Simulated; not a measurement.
# What PBE and CCSDT(Q) cost for CHSi2

CHSi2 has 4 atoms, and is taken here with a charge of +1 and with spin multiplicity 3, which need not be its ground state. A run at the CCSDT(Q)/cc-pVDZ level (55 basis functions) took 1.7 min, on 1 thread of an Arm Neoverse V2.

Neighbour distances: Si–Si 2.24 Å, Si–C 1.68 Å, C–H 1.07 Å. Single points, computed with an electronic-structure code. Settings: cc-pVDZ (55 functions). Each run used 1 thread of an Arm Neoverse V2.

| Method | Energy (hartree) | Correlation energy (hartree) | Wall time | Notes |
| --- | --- | --- | --- | --- |
| PBE | −616.84477 | – | 10 s | unrestricted |
| revPBE | −617.06920 | – | 9.5 s | unrestricted |
| B97M-V | −617.04441 | – | 41 s | unrestricted |
| r²SCAN | −617.10851 | – | 23 s | unrestricted |
| HF | −615.87518 | – | 4.5 s | unrestricted |
| B3LYP | −617.22308 | – | 8.0 s | unrestricted |
| PBE0 | −616.89302 | – | 6.5 s | unrestricted |
| ωB97M-V | −617.13018 | – | 28 s | unrestricted |
| B2PLYP | −616.89197 | – | 15 s | 11 frozen orbitals; unrestricted |
| RPA@PBE | −616.28564 | −0.46286 | 13 s | 11 frozen orbitals; unrestricted |
| SC-NEVPT2(10,10) | −616.11933 | – | 21 s | frozen core; restricted open-shell |
| CCSD(T) | −616.14990 | −0.27472 | 28 s | 11 frozen orbitals; unrestricted |
| CCSDT(Q) | −616.16201 | −0.31445 | 1.7 min | 11 frozen orbitals; restricted open-shell |

No ratio to PBE is drawn for the higher levels, because of different settings or searches for a lower state. ⟨S²⟩ of the unrestricted determinant reaches 2.70, against 2.00 for a pure spin state. The T1 diagnostic reaches 0.069, so coupled cluster is less dependable here than usual.

The CCSDT(Q) run was launched with `dft run in.yaml --threads 1 --pin off --events-out ev --progress --plain --max-ram 2393MiB`.

Times are wall-clock times, each measured once on a shared host, where other jobs can slow it. The times of the program are those of a development build of December 2026. Unless noted, its times include a search for a lower state from other starts. The results hold for the settings shown, and need not be converged.
